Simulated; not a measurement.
# The cost of calculations on C3H5AlS

C3H5AlS has 10 atoms, and is taken here as neutral and with spin multiplicity 1. A run at the CCSD(T)/def2-TZVPP level (247 basis functions) needed 28 s, on 4 threads of an Intel Xeon 6975P-C (Granite Rapids). Every run below took under a minute.

Neighbour distances include: C–S 1.80 Å, Al–C 1.91 to 2.28 Å, C–C 1.35 to 1.52 Å, S–H 1.35 Å. Single points, run with an electronic-structure code. Each run used 4 threads of an Intel Xeon 6975P-C (Granite Rapids).

| Method | Basis | Energy (hartree) | Correlation energy (hartree) | HOMO–LUMO gap (eV) | Dipole (D) | Wall time | Notes |
| --- | --- | --- | --- | --- | --- | --- | --- |
| PBE-D4 | def2-TZVPP (247 functions) | −757.49843 | – | 3.17 | 1.62 | 1.4 s | also forces |
| r²SCAN-D4 | def2-TZVPP (247 functions) | −757.83132 | – | 3.67 | 1.69 | 2.4 s | also forces |
| B3LYP-D4 | def2-TZVPP (247 functions) | −758.01380 | – | 4.77 | 1.64 | 2.5 s | also forces |
| PBE0-D4 | def2-TZVPP (247 functions) | −757.56667 | – | 5.21 | – | 1.7 s |  |
| ωB97X-V | def2-TZVPP (247 functions) | −757.82259 | – | 9.53 | – | 3.9 s |  |
| B2PLYP | def2-TZVPP (247 functions) | −757.60388 | – | – | – | 3.0 s | 13 frozen orbitals |
| MP2 | def2-QZVPP (461 functions) | −756.77839 | −0.78414 | – | – | 12 s | 13 frozen orbitals |
| CCSD(T) | def2-TZVPP (247 functions) | −756.78519 | −0.81431 | – | – | 28 s | 13 frozen orbitals |

On like hardware and at like settings, r²SCAN-D4/def2-TZVPP took about 1.7 times as long as PBE-D4/def2-TZVPP, and B3LYP-D4/def2-TZVPP about 1.8 times. No ratio to PBE-D4/def2-TZVPP is drawn for the other higher levels, since the runs differ in settings.

The CCSD(T)/def2-TZVPP run was launched with `dft run in.yaml --threads 4 --pin off --events-out ev --progress --plain --max-ram 10444MiB`.

Times are wall-clock times, each measured once on a shared host, where other jobs can slow it. The program was a development build of December 2026, and later builds may differ in speed. Unless noted, its times include a search for a lower state from other starts. The results hold for the settings shown, and need not be converged.
